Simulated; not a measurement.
Timings for CH3AlLiO: PBE, CCSD(T) and more

CH3AlLiO has 7 atoms, and is taken here with a charge of −1 and with spin multiplicity 1. A run at the CCSD(T)/def2-TZVPPD level (198 basis functions) needed 29 s, on 2 threads of an Intel Xeon 6975P-C (Granite Rapids). Every run below took under a minute.

Neighbour distances include: Al–O 1.69 Å, Al–C 2.01 Å, Li–Al 2.48 Å, Li–O 1.70 Å. Single points, computed with an electronic-structure code. Settings: def2-TZVPPD (198 functions). Each run used 2 threads of an Intel Xeon 6975P-C (Granite Rapids).

Method     Energy (hartree)  Correlation energy (hartree)  HOMO–LUMO gap (eV)  Wall time  Notes
PBE-D4     −364.93985        –                             –                   2.6 s
r²SCAN-D4  −365.13291        –                             –                   3.6 s
B3LYP-D4   −365.27079        –                             –                   2.8 s
PBE0-D4    −364.96153        –                             1.70                2.3 s
ωB97M-V    −365.15386        –                             –                   7.0 s
CCSD(T)    −364.55844        −0.61255                      –                   29 s       7 frozen orbitals

With matching settings and hardware, r²SCAN-D4 took about 1.4 times as long as PBE-D4, ωB97M-V about 2.7 times and CCSD(T) about 11 times. The highest filled level lies above zero in at least one run, where the extra charge is then held only by the finite basis.

The CCSD(T) run was launched with:
    dft run in.yaml --threads 2 --pin off --events-out ev --progress --plain --max-ram 4352MiB

Times are wall-clock times, each measured once on a shared host, where other jobs can slow it. The program was a development build of December 2026, and later builds may differ in speed. Unless noted, its times include a search for a lower state from other starts. Results belong to these settings; their convergence is not shown here.
